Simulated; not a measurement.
# Al16Sb15: results and run times by method

The system is a supercell of composition Al16Sb15 with a charge of +1 per cell. A run at the HSE06 level (31 atoms, 1×1×1 shifted k mesh) finished in 35 s, on 8 threads of an Intel Xeon Platinum 8488C (Sapphire Rapids), building on an earlier run. Every run below took under a minute.

Cell: 31 atoms, edges of 10.700 Å, angles of 109.5°, 30.42 Å³ per atom. Single points with forces, run with an electronic-structure code. Settings: a 1×1×1 shifted k mesh; no spin polarisation. Each one ran with 8 threads of an Intel Xeon Platinum 8488C (Sapphire Rapids).
- LDA (plane waves to 420 eV with PAW (an earlier set)): 4.7 s; gap 1.47 eV, largest force 0.214 eV/Å
- PBE (plane waves to 550 eV with PAW (an earlier set)): 7.5 s; gap 1.51 eV, largest force 0.014 eV/Å
- r²SCAN (plane waves to 500 eV with PAW (an earlier set)): 8.7 s; gap 1.74 eV, largest force 0.165 eV/Å
- HSE06 (plane waves to 420 eV with PAW (an earlier set); started from an earlier run; also populations and analysis of states): 35 s; largest force 0.184 eV/Å

No ratio to PBE is drawn for r²SCAN or HSE06, since the runs differ in settings. At one k point in this cell, the results of HSE06 may be off.

The HSE06 run was launched with `dft run input.yaml --threads 8 --pin off --max-ram 18841MiB --backend cpu --events-out ev --progress --plain --runs-dir out`.

Times are wall-clock times, each measured once on a shared host, where other jobs can slow it. The times of the program are those of a development build of December 2026. Gaps lie between the cell's highest filled and lowest empty level on the k mesh. The 1×1×1 mesh is coarse, and a denser one would cost more. Results belong to these settings; their convergence is not shown here.
